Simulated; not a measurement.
# What r²SCAN and CCSD(T) cost for C4H8GaNO

C4H8GaNO (SMILES [NH3+][GaH2-][c]1ccco1) has 15 atoms, and is taken here as neutral and with spin multiplicity 1. A run at the CCSD(T)/def2-SVP level (156 basis functions) finished in 87 s, on 4 threads of an Arm Neoverse N1. Every run below took under five minutes.

Neighbour distances include: Ga–N 2.15 Å, Ga–C 2.00 Å, C–O 1.36 to 1.39 Å, C–C 1.36 to 1.44 Å. Single points, computed with an electronic-structure code. Each one ran with 4 threads of an Arm Neoverse N1.

| Method | Basis | Energy (hartree) | Correlation energy (hartree) | HOMO–LUMO gap (eV) | Dipole (D) | Wall time | Notes |
| --- | --- | --- | --- | --- | --- | --- | --- |
| PBE0 | def2-SVPD (225 functions) | −2211.03647 | – | 5.86 | 4.15 | 12 s | also forces |
| MP2 | def2-TZVPP (346 functions) | −2210.12154 | −1.33988 | – | – | 20 s | 15 frozen orbitals |
| CCSD(T) | def2-SVP (156 functions) | −2209.40339 | −1.19494 | – | – | 87 s | 15 frozen orbitals |

No ratio to PBE0/def2-SVPD is drawn for MP2/def2-TZVPP or CCSD(T)/def2-SVP, since the runs differ in settings.

Another geometry was used too. Neighbour distances include: Ga–N 2.15 Å, Ga–C 1.98 Å, C–O 1.34 to 1.38 Å, C–C 1.36 to 1.42 Å. Single point, computed with an electronic-structure code. Settings: def2-SVP (156 functions); no search from other starts. r²SCAN-D4 took 4.5 s on 4 threads of an Arm Neoverse N1. Result: energy −2211.42744 hartree.

The CCSD(T)/def2-SVP run was launched with `dft run input.yaml --threads 4 --pin off --max-ram 7830MiB --events-out events.jsonl --progress --plain --runs-dir runs`.

Times are wall-clock times, each measured once on a shared host, where other jobs can slow it. The program was a development build of December 2026, and later builds may differ in speed. Unless noted, its times include a search for a lower state from other starts. The results hold for the settings shown, and need not be converged.
